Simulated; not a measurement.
# Timings for C5H6FNSe: HF and r²SCAN

C5H6FNSe (SMILES CCc1cn[se]c1F) has 14 atoms, and is taken here as neutral and with spin multiplicity 1. A run at the r²SCAN-D4/def2-SVP level (160 basis functions) finished in 2.6 s, on 4 threads of an Arm Neoverse V1. Every run below took under ten seconds.

Neighbour distances include: N–Se 1.78 Å, C–Se 1.86 Å, C–F 1.33 Å, C–N 1.30 Å. Single points, run with an electronic-structure code. Hardware for each run: 4 threads of an Arm Neoverse V1.
- r²SCAN-D4 (def2-SVP, 160 functions; no search from other starts): 2.6 s; energy −2749.51491 hartree
- HF (STO-3G, 59 functions): 0.32 s; energy −2715.82902 hartree

No ratio is drawn from the two times, since the runs differ in settings.

The r²SCAN-D4/def2-SVP run was launched with `dft run input.yaml --threads 4 --pin off --max-ram 7830MiB --events-out events.jsonl --progress --plain --runs-dir runs`.

Each time is the wall time of a single run on a host shared with other jobs, which makes it rough. The program was a development build of December 2026, and later builds may differ in speed. Unless noted, its times include a search for a lower state from other starts. The results hold for the settings shown, and need not be converged.
